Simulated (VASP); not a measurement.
# The cost of calculations on CsK2SbF6

The system is a crystal of composition CsK2SbF6. A relaxation of cell and atoms at the r²SCAN-D3(BJ) level (10 atoms, 4×4×4 k mesh) finished in 48 min in VASP, with 1 MPI rank on an AMD EPYC (Zen 5).

Starting cell: 10 atoms, space group Fm-3m, edges of 7.063 Å, angles of 60°, 24.91 Å³ per atom. Relaxation of cell and atoms, computed with VASP 6.6.1. Settings: plane waves to 660 eV with PAW (Cs_sv, F, K_sv, Sb); a 4×4×4 k mesh; no spin polarisation. r²SCAN-D3(BJ) took 48 min with 1 MPI rank on an AMD EPYC (Zen 5). Result: relaxed volume 23.69 Å³/atom, gap 3.31 eV.

The time of r²SCAN-D3(BJ) includes a first relaxation with PBE, which took 6.0 min.

The cell is the same as at the start above. Single point with forces and stress, computed with VASP 6.6.1. Settings: plane waves to 520 eV with PAW (Cs_sv, F, K_sv, Sb); a 2×2×2 k mesh; no spin polarisation. LDA took 58 s with 1 MPI rank on an Intel Xeon Platinum 8488C (Sapphire Rapids). Result: gap 2.87 eV, pressure −3.1 GPa, largest force 0.237 eV/Å.

Each step of the r²SCAN-D3(BJ) run was launched with `mpirun -np 1 vasp_std > vasp.out`.

Times are wall-clock times, each measured once on a shared host, where other jobs can slow it. Gaps are read on the k mesh, which can miss the band edges. Results belong to these settings; their convergence is not shown here.
